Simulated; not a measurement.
# The cost of calculations on CH2AlFO

CH2AlFO (SMILES [F][AlH-]1[CH]=[O+]1) has 6 atoms, and is taken here as neutral and with spin multiplicity 3, which need not be its ground state. A run at the PBE0/def2-TZVPD level (178 basis functions) finished in 8.1 s, on 2 threads of an Intel Xeon at 2.5 GHz (Skylake/Cascade Lake). Every run below took under ten seconds.

Neighbour distances include: Al–F 1.65 Å, Al–O 1.81 Å, Al–C 2.03 Å, C–O 1.31 Å. Single points, run with an electronic-structure code. Settings: unrestricted. Each run used 2 threads of an Intel Xeon at 2.5 GHz (Skylake/Cascade Lake).
- r²SCAN-D4 (def2-SVP, 70 functions; no search from other starts): 2.7 s; energy −456.40855 hartree
- HF (STO-3G, 26 functions): 0.54 s; energy −449.42662 hartree

No cost ratio is given, since the runs differ in settings.

Another geometry was used too. Neighbour distances include: Al–F 1.67 Å, Al–O 1.95 Å, Al–C 1.93 Å, C–O 1.25 Å. Single point, computed with an electronic-structure code. Settings: def2-TZVPD (178 functions); unrestricted. PBE0 took 8.1 s on 2 threads of an Intel Xeon at 2.5 GHz (Skylake/Cascade Lake). Result: energy −456.53021 hartree.

The PBE0/def2-TZVPD run was launched with `dft run input.yaml --threads 2 --pin off --max-ram 4350MiB --events-out events.jsonl --progress --plain --runs-dir runs`.

Each time is the wall time of a single run on a host shared with other jobs, which makes it rough. The times of the program are those of a development build of December 2026. Unless noted, its times include a search for a lower state from other starts. Results belong to these settings; their convergence is not shown here.
